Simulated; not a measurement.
# The cost of calculations on C3H11OPSi2

C3H11OPSi2 (SMILES CC=C[SiH](P)O[SiH3]) has 18 atoms, and is taken here as neutral and with spin multiplicity 1. A run at the r²SCAN-D4/def2-SVP level (165 basis functions) finished in 2.5 s, on 4 threads of an Arm Neoverse V2.

Neighbour distances include: Si–P 2.25 Å, Si–O 1.62 Å, Si–C 1.88 Å, C–C 1.33 to 1.49 Å. Single points, computed with an electronic-structure code. Hardware for each run: 4 threads of an Arm Neoverse V2.

| Method | Basis | Energy (hartree) | Wall time | Notes |
| --- | --- | --- | --- | --- |
| r²SCAN-D4 | def2-SVP (165 functions) | −1115.93193 | 2.5 s | no search from other starts |
| HF | STO-3G (58 functions) | −1100.60735 | 0.22 s |  |

No ratio is drawn from the two times, since the runs differ in settings.

The r²SCAN-D4/def2-SVP run was launched with `dft run input.yaml --threads 4 --pin off --max-ram 7830MiB --events-out events.jsonl --progress --plain --runs-dir runs`.

Times are wall-clock times, each measured once on a shared host, where other jobs can slow it. The times of the program are those of a development build of December 2026. Unless noted, its times include a search for a lower state from other starts. Results belong to these settings; their convergence is not shown here.
